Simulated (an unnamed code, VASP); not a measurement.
# The cost of calculations on MgSiSe3

The system is a crystal of composition MgSiSe3. A relaxation of cell and atoms at the r²SCAN+rVV10 level (10 atoms, 6×6×4 k mesh) took 82 min in VASP, with 1 MPI rank on an AMD EPYC (Zen 5).

Starting cell: 10 atoms, space group P6_3/mmc, edges of 6.483, 6.483 and 6.028 Å, angles of 90°, 90° and 120°, 21.94 Å³ per atom. Relaxation of cell and atoms, computed with VASP 6.6.1. Settings: plane waves to 660 eV with PAW (Mg, Se, Si); a 6×6×4 k mesh; no spin polarisation. r²SCAN+rVV10 took 82 min with 1 MPI rank on an AMD EPYC (Zen 5). Result: relaxed volume 22.63 Å³/atom, no gap.

The time of r²SCAN+rVV10 includes a first relaxation with PBE, which took 12 min.

Starting cell: 10 atoms, space group P6_3/mmc, edges of 6.870, 6.870 and 6.120 Å, angles of 90°, 90° and 120°, 25.02 Å³ per atom. Relaxation of cell and atoms, run with the unnamed code. Settings: plane waves to 420 eV with PAW; a 6×6×6 k mesh; no spin polarisation; PBEsol. Result: relaxed volume 21.94 Å³/atom, no gap.

Each step of the r²SCAN+rVV10 run was launched with `mpirun -np 1 vasp_std > vasp.out`.

Times are wall-clock times, each measured once on a host shared with other jobs, which makes it rough. Results belong to these settings; their convergence is not shown here.
